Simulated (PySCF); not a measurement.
# What CAM-B3LYP and PBE0 cost for C6H10NOSi

C6H10NOSi (SMILES [NH3+]c1ccc(O[SiH3])cc1) has 19 atoms, and is taken here with a charge of +1 and with spin multiplicity 1. An NMR calculation at the PBE0/pcSseg-1 level (210 basis functions) needed 30 s in PySCF, on 1 thread of an Arm Neoverse V2.

Neighbour distances include: Si–O 1.71 Å, C–O 1.32 Å, C–N 1.47 Å, C–C 1.39 to 1.41 Å. TDDFT calculation with polarisability, run with PySCF 2.14.0 (with in-house routines). Settings: def2-SVPD (267 functions); density fitting; continuum solvent, water. CAM-B3LYP (6 singlets) took 61 s on 1 thread of an Arm Neoverse V2. Result: lowest singlet excitation 5.16 eV, HOMO–LUMO gap 8.47 eV.

The geometry is the same as above. NMR calculation, run with PySCF 2.14.0 (with in-house routines). Settings: pcSseg-1 (210 functions); density fitting; continuum solvent, water. PBE0 took 30 s on 1 thread of an Arm Neoverse V2. Result: mean C shielding 51.1 ppm, mean H shielding 24.76 ppm, HOMO–LUMO gap 6.26 eV.

Each time is the wall time of a single run on a host shared with other jobs, which makes it rough. The results hold for the settings shown, and need not be converged.
